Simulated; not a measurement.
CH2GaN at 3 levels of theory: results, times and hardware

CH2GaN has 5 atoms, and is taken here as neutral and with spin multiplicity 3, which need not be its ground state. A run at the PBE0-D4/def2-TZVP level (122 basis functions) finished in 2.2 s, on 4 threads of an Arm Neoverse V1. Every run below took under ten seconds.

Neighbour distances: Ga–C 1.96 Å, C–N 1.17 Å, Ga–H 1.56 Å. Single points, run with an electronic-structure code. Settings: def2-TZVP (122 functions); unrestricted; no search from other starts. Hardware for each run: 4 threads of an Arm Neoverse V1.

Method     Energy (hartree)  Wall time  Notes
PBE-D4     −2018.35242       1.6 s      started from an earlier run
r²SCAN-D4  −2018.68976       3.7 s      started from an earlier run
PBE0-D4    −2018.37705       2.2 s

No ratio to PBE-D4 is drawn for r²SCAN-D4 or PBE0-D4, because of different settings or a start from an earlier run.

The PBE0-D4 run was launched with:
    dft run in.yaml --threads 4 --pin off --events-out ev --progress --plain --max-ram 3916MiB

Each time is the wall time of a single run on a shared host, where other jobs can slow it. The times of the program are those of a development build of December 2026. Results belong to these settings; their convergence is not shown here.
